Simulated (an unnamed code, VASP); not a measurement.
# BAsTe4: results and run times by method

The system is a crystal of composition BAsTe4. A relaxation of cell and atoms at the r²SCAN+rVV10 level (6 atoms, 6×6×6 k mesh) needed 28 min in VASP, with 1 MPI rank on an Intel Xeon.

Starting cell: 6 atoms, space group F-43m, edges of 6.115 Å, angles of 60°, 26.95 Å³ per atom. Relaxation of cell and atoms, run with VASP 6.6.1. Settings: plane waves to 550 eV with PAW (As, B, Te); a 6×6×6 k mesh; no spin polarisation. r²SCAN+rVV10 took 28 min with 1 MPI rank on an Intel Xeon. Result: relaxed volume 27.96 Å³/atom, no gap.

The time of r²SCAN+rVV10 includes a first relaxation with PBE, which took 3.1 min.

Starting cell: 6 atoms, space group F-43m, edges of 6.537 Å, angles of 60°, 32.93 Å³ per atom. Relaxation of cell and atoms, computed with the unnamed code. Further output: fields on a grid. Settings: plane waves to 420 eV with PAW; a 4×4×4 k mesh; no spin polarisation; PBEsol. Result: relaxed volume 26.95 Å³/atom, no gap.

Each step of the r²SCAN+rVV10 run was launched with `mpirun -np 1 vasp_std > vasp.out`.

Each time is the wall time of a single run on a shared host, where other jobs can slow it. The unnamed code was a development build of December 2026. Results belong to these settings; their convergence is not shown here.
